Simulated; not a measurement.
How long does G₀W₀@PBE take for LiBr?

The system is a crystal of composition LiBr. A run at the G₀W₀@PBE level (2 atoms, 6×6×6 k mesh) took 24 s, on one NVIDIA H100 GPU and 2 threads of an AMD EPYC 7R13 (Zen 3). Every run below took under ten minutes.

Cell: 2 atoms, space group F-43m, edges of 4.134 Å, angles of 60°, 24.98 Å³ per atom. Single points, run with an electronic-structure code. Settings: no spin polarisation.

Method       Basis                                k mesh  Gap (eV)  Pressure (GPa)  Correlation energy (eV/atom)  Wall time  Hardware                                            Notes
PBE          PAW, 420 eV                          6×6×6   4.99      0.5             –                             0.41 s     4 threads, Arm Neoverse V1                          also forces and stress
r²SCAN       PAW, 500 eV                          6×6×6   5.65      0.0             –                             2.6 s      2 threads, Arm Neoverse N1                          also forces and stress
HF           PAW, 420 eV                          6×6×6   12.74     1.8             –                             45 s       2 threads, Arm Neoverse V1                          also forces, stress and bands on a path
HSE06        PAW, 420 eV                          6×6×6   6.17      0.1             –                             38 s       2 threads, Arm Neoverse V1                          also forces, stress and bands on a path
PBE0         PAW, 420 eV                          6×6×6   6.87      0.1             –                             37 s       2 threads, Arm Neoverse V1                          also forces, stress and bands on a path
RPA@PBE      norm-conserving potentials, 1034 eV  4×4×4   –         –               −6.469                        6.3 min    1 × NVIDIA H100 + 2 threads, AMD EPYC 7R13 (Zen 3)  response to 480 eV, extrapolated
G₀W₀@PBE     PAW, 420 eV                          6×6×6   7.58      –               –                             24 s       1 × NVIDIA H100 + 2 threads, AMD EPYC 7R13 (Zen 3)  531 empty bands; screening to 260 eV; contour deformation
G₀W₀@PBE0    PAW, 420 eV                          6×6×6   8.27      –               –                             22 s       1 × NVIDIA H100 + 2 threads, AMD EPYC 7R13 (Zen 3)  274 empty bands; screening to 180 eV; contour deformation
G₀W₀@r²SCAN  PAW, 500 eV                          6×6×6   7.84      –               –                             9.6 s      1 × NVIDIA H100 + 2 threads, AMD EPYC 7R13 (Zen 3)  274 empty bands; screening to 180 eV; contour deformation

At the same numerical settings on the same kind of machine, PBE0 took about 0.82 times as long as HF. A ratio under one can come from fewer iterations or a quieter host. No ratio to HF is drawn for some of the others, since the runs differ in hardware and settings. The gap is 1.18 eV wider with HSE06 than with PBE. The 7.58 eV of G₀W₀@PBE is a quasiparticle gap; its starting point has 4.99 eV.

The starting cell is the same as above. Relaxation of cell and atoms, run with an electronic-structure code. Settings: plane waves to 420 eV with PAW; a 4×4×4 k mesh; no spin polarisation. HSE06 took 13 s on 2 threads of an Arm Neoverse V1. Result: relaxed volume 25.10 Å³/atom, gap 6.16 eV.

Starting cell: 2 atoms, space group F-43m, edges of 4.169 Å, angles of 60°, 25.62 Å³ per atom. Relaxations of cell and atoms, computed with an electronic-structure code. Settings: an 8×8×8 k mesh; no spin polarisation. Hardware for each run: 2 threads of an Arm Neoverse V1.

Method  Basis        Relaxed volume (Å³/atom)  Gap (eV)  Wall time  Notes
PBEsol  PAW, 420 eV  24.44                     4.86      3.0 s
r²SCAN  PAW, 500 eV  24.98                     5.65      8.8 s      also fields on a grid

No cost ratio is given, since the runs differ in settings.

The r²SCAN (relaxation) run was launched with:
    dft run input.yaml --threads 2 --pin off --max-ram 2211MiB --backend cpu --events-out ev --progress --plain --runs-dir out

Times are wall-clock times, each measured once on a shared host, where other jobs can slow it. Other jobs may have used the GPU too. The times of the program are those of a development build of December 2026. Gaps are read on the k mesh, which can miss the band edges. Results belong to these settings; their convergence is not shown here.
